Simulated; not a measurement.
# The cost of calculations on AlSiH3ClF

AlSiH3ClF has 7 atoms, and is taken here with a charge of +1 and with spin multiplicity 2. A run at the B97/def2-TZVPP level (199 basis functions) finished in 7.0 s, on 2 threads of an Intel Xeon 6975P-C (Granite Rapids). Every run below took under ten seconds.

Neighbour distances include: Al–Cl 2.10 Å, Al–Si 2.46 Å, Si–F 1.61 Å, Si–H 1.49 Å. Single points, run with an electronic-structure code. Each one ran with 2 threads of an Intel Xeon 6975P-C (Granite Rapids).

| Method | Basis | Energy (hartree) | Wall time | Notes |
| --- | --- | --- | --- | --- |
| B97 | def2-TZVPP (199 functions) | −1093.43583 | 7.0 s | restricted open-shell |
| ωB97X | def2-SVP (83 functions) | −1093.07611 | 4.5 s | unrestricted; also forces |

No cost ratio is given, since the runs differ in settings.

The B97/def2-TZVPP run was launched with `dft run in.yaml --threads 2 --pin off --events-out ev --progress --plain --max-ram 4352MiB`.

Each time is the wall time of a single run on a host shared with other jobs, which makes it rough. The times of the program are those of a development build of December 2026. Unless noted, its times include a search for a lower state from other starts. Results belong to these settings; their convergence is not shown here.
